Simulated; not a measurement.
# The cost of calculations on SiH3ClF

SiH3ClF (SMILES [F-].[SiH3]Cl) has 6 atoms, and is taken here with a charge of −1 and with spin multiplicity 1. A run at the CCSD(T)/def2-TZVPPD level (190 basis functions) finished in 58 s, on 2 threads of an Arm Neoverse V1.

Neighbour distances: Si–Cl 2.46 Å, Si–H 1.49 Å. No bond of normal length joins F and SiH3Cl, which come within 3.39 Å. Single points, run with an electronic-structure code. Settings: def2-TZVPPD (190 functions). Each one ran with 2 threads of an Arm Neoverse V1.

| Method | Energy (hartree) | Correlation energy (hartree) | HOMO–LUMO gap (eV) | Wall time | Notes |
| --- | --- | --- | --- | --- | --- |
| PBE-D4 | −851.01409 | – | – | 2.0 s |  |
| r²SCAN-D4 | −851.33962 | – | – | 4.3 s |  |
| B3LYP-D4 | −851.49523 | – | – | 3.4 s |  |
| PBE0-D4 | −851.06655 | – | 3.82 | 2.9 s |  |
| ωB97M-V | −851.36002 | – | – | 10 s |  |
| CCSD(T) | −850.35336 | −0.66950 | – | 58 s | 11 frozen orbitals |

With matching settings and hardware, r²SCAN-D4 took about 2.1 times as long as PBE-D4, ωB97M-V about 4.9 times and CCSD(T) about 28 times.

The CCSD(T) run was launched with `dft run in.yaml --threads 2 --pin off --events-out ev --progress --plain --max-ram 5222MiB`.

Each time is the wall time of a single run on a host shared with other jobs, which makes it rough. The program was a development build of December 2026, and later builds may differ in speed. Unless noted, its times include a search for a lower state from other starts. The results hold for the settings shown, and need not be converged.
